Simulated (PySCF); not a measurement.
# C7H9F3O: results and run times by method

C7H9F3O (SMILES FCC12CCC1C2OC(F)F) has 20 atoms, and is taken here as neutral and with spin multiplicity 1. An NMR calculation at the PBE0/pcSseg-1 level (232 basis functions) needed 25 s in PySCF, on 2 threads of an AMD EPYC 7B13 (Zen 3). Every run below took under five minutes.

Neighbour distances: C–F 1.33 to 1.38 Å, C–O 1.36 to 1.40 Å, C–C 1.49 to 1.55 Å, C–H 1.09 to 1.11 Å. NMR calculations, computed with PySCF 2.14.0 (with in-house routines). Settings: density fitting. Hardware for each run: 2 threads of an AMD EPYC 7B13 (Zen 3).

| Method | Basis | Mean C shielding (ppm) | Mean H shielding (ppm) | HOMO–LUMO gap (eV) | Wall time | Notes |
| --- | --- | --- | --- | --- | --- | --- |
| PBE0 | pcSseg-1 (232 functions) | 131.5 | 28.27 | 9.01 | 25 s | also field gradients |
| mPW1PW91 | pcSseg-2 (522 functions) | 128.6 | 28.30 | 8.26 | 95 s |  |

No ratio is drawn from the two times, since the runs differ in settings.

Each time is the wall time of a single run on a host shared with other jobs, which makes it rough. The results hold for the settings shown, and need not be converged.
